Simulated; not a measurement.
# GeN2H5Cl at 2 levels of theory: results, times and hardware

GeN2H5Cl (SMILES [NH2][GeH]([NH2])[Cl]) has 9 atoms, and is taken here as neutral and with spin multiplicity 3, which need not be its ground state. A run at the PBE0/def2-TZVPD level (219 basis functions) took 33 s, on 2 threads of an Arm Neoverse V1.

Neighbour distances: Ge–Cl 2.21 Å, Ge–N 1.83 Å, Ge–H 1.53 Å, N–H 1.02 Å. Single point, run with an electronic-structure code. Settings: def2-TZVPD (219 functions); unrestricted. PBE0 took 33 s on 2 threads of an Arm Neoverse V1. Result: energy −2649.10152 hartree.

Another geometry was used too. Neighbour distances: Ge–Cl 2.08 Å, Ge–N 1.82 Å, Ge–H 1.50 Å, N–H 1.01 Å. Single point, run with an electronic-structure code. Settings: def2-SVP (103 functions); unrestricted; no search from other starts. r²SCAN-D4 took 5.4 s on 2 threads of an Arm Neoverse V1. Result: energy −2648.97977 hartree.

The PBE0/def2-TZVPD run was launched with `dft run input.yaml --threads 2 --pin off --max-ram 4350MiB --events-out events.jsonl --progress --plain --runs-dir runs`.

Times are wall-clock times, each measured once on a host shared with other jobs, which makes it rough. The times of the program are those of a development build of December 2026. Unless noted, its times include a search for a lower state from other starts. Results belong to these settings; their convergence is not shown here.
